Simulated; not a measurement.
# What PBE and full CI cost for BeAs

BeAs has 2 atoms, and is taken here with a charge of +1 and with spin multiplicity 3, which need not be its ground state. A run at the full CI/cc-pVDZ level (41 basis functions) took 13 s, on 1 thread of an Arm Neoverse V2. Every run below took under a minute.

Neighbour distances: Be–As 2.13 Å. The geometry need not be a minimum. Single points, computed with an electronic-structure code. Each run used 1 thread of an Arm Neoverse V2.

| Method | Basis | Energy (hartree) | Correlation energy (hartree) | Wall time | Notes |
| --- | --- | --- | --- | --- | --- |
| PBE | cc-pVDZ (41 functions) | −2249.84390 | – | 1.8 s | unrestricted |
| revPBE | cc-pVDZ (41 functions) | −2250.03728 | – | 2.1 s | unrestricted |
| r²SCAN | cc-pVDZ (41 functions) | −2250.19049 | – | 2.6 s | unrestricted |
| HF | cc-pVDZ (41 functions) | −2248.48958 | – | 1.4 s | unrestricted |
| B3LYP | cc-pVDZ (41 functions) | −2250.25813 | – | 1.4 s | unrestricted |
| PBE0 | cc-pVDZ (41 functions) | −2249.91396 | – | 1.4 s | unrestricted |
| ωB97M-V | cc-pVDZ (41 functions) | −2250.08638 | – | 5.5 s | unrestricted |
| PBE-QIDH | cc-pVDZ (41 functions) | −2249.52754 | – | 2.1 s | 15 frozen orbitals; unrestricted |
| MP2 | 6-31G (38 functions) | −2248.20854 | −0.03850 | 0.48 s | 15 frozen orbitals; unrestricted; no search from other starts |
| RPA@PBE | cc-pVDZ (41 functions) | −2248.65249 | −0.18198 | 3.1 s | 15 frozen orbitals; unrestricted |
| SC-NEVPT2(4,4) | cc-pVDZ (41 functions) | −2248.57613 | – | 0.72 s | frozen core; restricted open-shell |
| CCSD(T) | cc-pVDZ (41 functions) | −2248.59806 | −0.10848 | 7.5 s | 15 frozen orbitals; unrestricted |
| CCSDT | cc-pVDZ (41 functions) | −2248.61616 | −0.13127 | 41 s | 9 frozen orbitals; restricted open-shell |
| CCSDT(Q) | cc-pVDZ (41 functions) | −2248.59954 | −0.10996 | 11 s | 15 frozen orbitals; unrestricted |
| full CI | cc-pVDZ (41 functions) | −2248.59924 | – | 13 s | 15 frozen orbitals; restricted open-shell |

No ratio to PBE/cc-pVDZ is drawn for the higher levels, because of different settings or searches for a lower state. ⟨S²⟩ of the unrestricted determinant reaches 2.28, against 2.00 for a pure spin state. CCSDT(Q)/cc-pVDZ lies 1.48 millihartree below CCSD(T)/cc-pVDZ.

The full CI/cc-pVDZ run was launched with `dft run in.yaml --threads 1 --pin off --events-out ev --progress --plain --max-ram 2393MiB`.

Times are wall-clock times, each measured once on a shared host, where other jobs can slow it. The times of the program are those of a development build of December 2026. Unless noted, its times include a search for a lower state from other starts. The results hold for the settings shown, and need not be converged.
